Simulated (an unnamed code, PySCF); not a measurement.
# What PBE and CCSD(T) cost for MgSiH3OCl

MgSiH3OCl has 7 atoms, and is taken here as neutral and with spin multiplicity 1. A run at the CCSD(T)/def2-TZVPP level (189 basis functions) finished in 41 s in the unnamed code, on 4 threads of an Arm Neoverse V1.

Neighbour distances: Mg–Cl 2.17 Å, Si–O 1.61 Å, Mg–O 1.78 Å, Si–H 1.49 Å. The geometry need not be a minimum. Single points, run with the unnamed code. Each one ran with 4 threads of an Arm Neoverse V1.

| Method | Basis | Energy (hartree) | Correlation energy (hartree) | HOMO–LUMO gap (eV) | Wall time | Notes |
| --- | --- | --- | --- | --- | --- | --- |
| BLYP-D4 | def2-TZVPP (189 functions) | −1027.01548 | – | – | 1.2 s |  |
| PBE-D4 | def2-TZVPP (189 functions) | −1026.46995 | – | – | 1.1 s |  |
| B97M-V | def2-TZVPP (189 functions) | −1026.76026 | – | – | 5.5 s |  |
| r²SCAN-D4 | def2-TZVPP (189 functions) | −1026.90255 | – | – | 2.7 s |  |
| B3LYP-D4 | def2-TZVPP (189 functions) | −1027.09068 | – | – | 1.6 s |  |
| PBE0-D4 | def2-TZVPP (189 functions) | −1026.55856 | – | 6.60 | 1.7 s |  |
| ωB97M-V | def2-TZVPP (189 functions) | −1026.94014 | – | – | 6.0 s |  |
| B2PLYP | def2-TZVPP (189 functions) | −1026.66094 | – | – | 2.7 s | 12 frozen orbitals |
| MP2 | def2-QZVPP (350 functions) | −1025.76244 | −0.83567 | – | 8.0 s | 12 frozen orbitals |
| RPA@PBE | def2-TZVPP (189 functions) | −1026.05339 | −1.21001 | – | 2.6 s | 12 frozen orbitals |
| CCSD(T) | def2-TZVPP (189 functions) | −1025.70014 | −0.80967 | – | 41 s | 12 frozen orbitals |

With matching settings and hardware, B2PLYP/def2-TZVPP took about 2.6 times as long as PBE-D4/def2-TZVPP, RPA@PBE/def2-TZVPP about 2.5 times and CCSD(T)/def2-TZVPP about 39 times. No ratio to PBE-D4/def2-TZVPP is drawn for MP2/def2-QZVPP, since the runs differ in settings.

Neighbour distances: Mg–Cl 2.17 Å, Si–O 1.61 Å, Mg–O 1.78 Å, Si–H 1.49 Å. Single point, run with PySCF 2.14.0. Settings: 6-31G* (74 functions). G₀W₀@TPSSh result: HOMO–LUMO gap 9.96 eV.

The GW gap is that between quasiparticle levels.

The CCSD(T)/def2-TZVPP run was launched with `dft run in.yaml --threads 4 --pin off --events-out ev --progress --plain --max-ram 9574MiB`.

Each time is the wall time of a single run on a host shared with other jobs, which makes it rough. The unnamed code was a development build of December 2026, and later builds may differ in speed. Unless noted, its times include a search for a lower state from other starts. Results belong to these settings; their convergence is not shown here.
